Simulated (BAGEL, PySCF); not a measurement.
# C2H6B2: results and run times by method

C2H6B2 has 10 atoms, and is taken here with a charge of +1 and with spin multiplicity 2. A run at the PBE0/def2-TZVP level (160 basis functions) finished in 95 s in PySCF, on 1 thread of an Arm Neoverse V1.

Neighbour distances: C–C 1.35 Å, B–C 1.54 Å, C–H 1.09 Å, B–H 1.20 Å. Single point, run with PySCF 2.14.0. Settings: def2-TZVP (160 functions); unrestricted. PBE0 took 95 s on 1 thread of an Arm Neoverse V1. Result: energy −128.92077 hartree.

The geometry is the same as above. Single point, run with BAGEL 1.2.2. Settings: 6-31G* (68 functions); unrestricted; density fitting with qzvpp-jkfit. HF took 4.2 s on 1 thread of an Intel Xeon Platinum 8581C (Emerald Rapids). Result: energy −128.12964 hartree.

The PBE0/def2-TZVP run was launched with `OMP_NUM_THREADS=1 python job.py`.

Times are wall-clock times, each measured once on a host shared with other jobs, which makes it rough. Results belong to these settings; their convergence is not shown here.
